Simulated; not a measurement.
NbS3: results and run times by method

NbS3 has 4 atoms, and is taken here with a charge of −1 and with spin multiplicity 5, which need not be its ground state. A run at the RPA@PBE/def2-TZVPD level (178 basis functions) needed 6.0 s, on 4 threads of an Arm Neoverse V2, building on an earlier run. Every run below took under a minute.

Neighbour distances: Nb–S 2.22 to 2.40 Å, S–S 2.61 Å. Single points, computed with an electronic-structure code. Settings: unrestricted; no search from other starts. Hardware for each run: 4 threads of an Arm Neoverse V2.

Method     Basis                       Energy (hartree)  Correlation energy (hartree)  Wall time  Notes
PBE-D4     def2-TZVPD (178 functions)  −1251.22803       –                             4.1 s      core potential; started from an earlier run
revPBE-D4  def2-TZVPD (178 functions)  −1251.55394       –                             4.3 s      core potential; started from an earlier run
r²SCAN-D4  def2-TZVPD (178 functions)  −1251.65478       –                             21 s       core potential; started from an earlier run
HF         STO-3G (54 functions)       −4895.46059       –                             0.85 s
B3LYP-D4   def2-TZVPD (178 functions)  −1251.77261       –                             13 s       core potential; started from an earlier run
HSE06-D4   def2-TZVPD (178 functions)  −1251.24718       –                             13 s       core potential; started from an earlier run
PBE0-D4    def2-TZVPD (178 functions)  −1251.26897       –                             12 s       core potential; started from an earlier run
MP2        def2-TZVPD (178 functions)  −1249.93608       −0.83660                      4.9 s      15 frozen orbitals; core potential; started from an earlier run
RPA@PBE    def2-TZVPD (178 functions)  −1250.38177       −1.37968                      6.0 s      15 frozen orbitals; core potential; started from an earlier run

No ratio to PBE-D4/def2-TZVPD is drawn for the higher levels, because of a start from an earlier run. The highest filled level lies above zero in at least one run, where the extra charge is then held only by the finite basis.

The RPA@PBE/def2-TZVPD run was launched with:
    dft run in.yaml --threads 4 --pin off --events-out ev --progress --plain --max-ram 3916MiB

Times are wall-clock times, each measured once on a shared host, where other jobs can slow it. The times of the program are those of a development build of December 2026. The results hold for the settings shown, and need not be converged.
